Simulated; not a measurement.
Timings for CH8Al2Si: PBE, CCSD(T) and more

CH8Al2Si (SMILES [CH3][Al]([AlH2])[SiH3]) has 12 atoms, and is taken here as neutral and with spin multiplicity 1. A run at the CCSD(T)/def2-TZVPP level (269 basis functions) took 95 s, on 4 threads of an Arm Neoverse V1. Every run below took under five minutes.

Neighbour distances include: Al–Si 2.47 Å, Al–Al 2.59 Å, Al–C 1.96 Å, Si–H 1.49 Å. Single points, computed with an electronic-structure code. Each one ran with 4 threads of an Arm Neoverse V1.

Method     Basis                       Energy (hartree)  Correlation energy (hartree)  HOMO–LUMO gap (eV)  Dipole (D)  Wall time  Notes
PBE-D4     def2-TZVPP (269 functions)  −816.78839        –                             2.75                1.38        2.8 s      also forces
r²SCAN-D4  def2-TZVPP (269 functions)  −817.16461        –                             3.16                1.38        5.5 s      also forces
B3LYP-D4   def2-TZVPP (269 functions)  −817.36755        –                             4.10                1.37        5.5 s      also forces
PBE0-D4    def2-TZVPP (269 functions)  −816.87641        –                             4.43                –           3.4 s
ωB97X-V    def2-TZVPP (269 functions)  −817.13858        –                             8.42                –           9.0 s
B2PLYP     def2-TZVPP (269 functions)  −816.87130        –                             –                   –           6.0 s      16 frozen orbitals
MP2        def2-QZVPP (507 functions)  −815.82695        −0.49483                      –                   –           24 s       16 frozen orbitals
CCSD(T)    def2-TZVPP (269 functions)  −815.85836        −0.55097                      –                   –           95 s       16 frozen orbitals

With matching settings and hardware, r²SCAN-D4/def2-TZVPP took about 2.0 times as long as PBE-D4/def2-TZVPP, and B3LYP-D4/def2-TZVPP about 2.0 times. No ratio to PBE-D4/def2-TZVPP is drawn for the other higher levels, since the runs differ in settings.

The CCSD(T)/def2-TZVPP run was launched with:
    dft run in.yaml --threads 4 --pin off --events-out ev --progress --plain --max-ram 10444MiB

Each time is the wall time of a single run on a host shared with other jobs, which makes it rough. The program was a development build of December 2026, and later builds may differ in speed. Unless noted, its times include a search for a lower state from other starts. The results hold for the settings shown, and need not be converged.
